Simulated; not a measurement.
# How long does r²SCAN take for BH5SO3?

BH5SO3 has 10 atoms, and is taken here as neutral and with spin multiplicity 1. A run at the r²SCAN-D4/def2-SVP level (99 basis functions) finished in 1.6 s, on 2 threads of an Arm Neoverse V2. Every run below took under ten seconds.

Neighbour distances include: S–O 1.49 to 1.63 Å, B–S 2.33 Å, B–O 1.59 Å, O–H 0.96 Å. Single points, computed with an electronic-structure code. Each one ran with 2 threads of an Arm Neoverse V2.

| Method | Basis | Energy (hartree) | HOMO–LUMO gap (eV) | Wall time | Notes |
| --- | --- | --- | --- | --- | --- |
| r²SCAN-D4 | def2-SVP (99 functions) | −651.16196 | 5.55 | 1.6 s | no search from other starts |
| HF | STO-3G (34 functions) | −641.78352 | – | 0.12 s |  |

No ratio is drawn from the two times, since the runs differ in settings.

The r²SCAN-D4/def2-SVP run was launched with `dft run input.yaml --threads 2 --pin off --max-ram 5220MiB --events-out events.jsonl --progress --plain --runs-dir runs`.

Each time is the wall time of a single run on a shared host, where other jobs can slow it. The times of the program are those of a development build of December 2026. Unless noted, its times include a search for a lower state from other starts. The results hold for the settings shown, and need not be converged.
